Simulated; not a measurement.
# Timings for LuZn3: PBE, HSE06 and more

The system is a crystal of composition LuZn3. A run at the HSE06 level (4 atoms, 6×6×6 k mesh) took 83 s, on 2 threads of an Arm Neoverse V2. Every run below took under five minutes.

Cell: 4 atoms, space group Pm-3m, edges of 4.194 Å, angles of 90°, 18.44 Å³ per atom. Single points with forces and stress, computed with an electronic-structure code. Settings: no spin polarisation. Hardware for each run: 2 threads of an Arm Neoverse V2.

| Method | Basis | k mesh | Gap (eV) | Pressure (GPa) | Wall time | Notes |
| --- | --- | --- | --- | --- | --- | --- |
| PBE | PAW, 420 eV | 8×8×8 | none | 0.0 | 3.6 s |  |
| r²SCAN | PAW, 500 eV | 8×8×8 | none | −2.6 | 9.4 s | also populations and fields on a grid |
| HSE06 | PAW, 420 eV | 6×6×6 | none | 0.8 | 83 s | also populations and fields on a grid |

No ratio to PBE is drawn for r²SCAN or HSE06, since the runs differ in settings.

The HSE06 run was launched with `dft run input.yaml --threads 2 --pin off --max-ram 2662MiB --backend cpu --events-out ev --progress --plain --runs-dir out`.

Times are wall-clock times, each measured once on a shared host, where other jobs can slow it. The program was a development build of December 2026, and later builds may differ in speed. Results belong to these settings; their convergence is not shown here.
